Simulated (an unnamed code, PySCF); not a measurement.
# What r²SCAN cost for C5H7FGeO

C5H7FGeO has 15 atoms, and is taken here as neutral and with spin multiplicity 1.

Neighbour distances include: Ge–O 1.88 Å, Ge–C 1.94 to 2.37 Å, C–F 1.35 Å, C–O 1.38 Å. Single points, computed with the unnamed code. Each run used 4 threads of an AMD EPYC 9R45 (Zen 5).
- r²SCAN-D4 (def2-SVP, 165 functions; no search from other starts): 1.1 s; energy −2445.99761 hartree
- HF (STO-3G, 60 functions): 0.22 s; energy −2414.67447 hartree

No ratio is drawn from the two times, since the runs differ in settings.

Neighbour distances include: Ge–O 1.88 Å, Ge–C 1.94 to 2.37 Å, C–F 1.35 Å, C–O 1.38 Å. NMR calculation with field gradients, computed with PySCF 2.14.0 (with in-house routines). Settings: pcSseg-1 (195 functions); density fitting; PBE0. Result: mean C shielding 117.4 ppm, mean H shielding 29.16 ppm, HOMO–LUMO gap 5.13 eV.

The r²SCAN-D4/def2-SVP run was launched with `dft run input.yaml --threads 4 --pin off --max-ram 7830MiB --events-out events.jsonl --progress --plain --runs-dir runs`.

Times are wall-clock times, each measured once on a shared host, where other jobs can slow it. The times of the unnamed code are those of a development build of December 2026. Unless noted, its times include a search for a lower state from other starts. Results belong to these settings; their convergence is not shown here.
